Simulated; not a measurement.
The cost of calculations on AlH2SeCl3

AlH2SeCl3 (SMILES [Cl][AlH2-][Se+](Cl)Cl) has 7 atoms, and is taken here as neutral and with spin multiplicity 1. A run at the r²SCAN-D4/def2-SVP level (114 basis functions) finished in 2.4 s, on 2 threads of an Arm Neoverse V2. Every run below took under ten seconds.

Neighbour distances: Se–Cl 2.11 Å, Al–Se 2.69 Å, Al–Cl 2.02 Å, Al–H 1.55 Å. Single points, computed with an electronic-structure code. Each one ran with 2 threads of an Arm Neoverse V2.

Method     Basis                     Energy (hartree)  HOMO–LUMO gap (eV)  Wall time  Notes
r²SCAN-D4  def2-SVP (114 functions)  −4024.91491       2.86                2.4 s      no search from other starts
HF         STO-3G (56 functions)     −3977.54628       –                   0.32 s

No cost ratio is given, since the runs differ in settings.

The r²SCAN-D4/def2-SVP run was launched with:
    dft run input.yaml --threads 2 --pin off --max-ram 5220MiB --events-out events.jsonl --progress --plain --runs-dir runs

Each time is the wall time of a single run on a host shared with other jobs, which makes it rough. The program was a development build of December 2026, and later builds may differ in speed. Unless noted, its times include a search for a lower state from other starts. The results hold for the settings shown, and need not be converged.
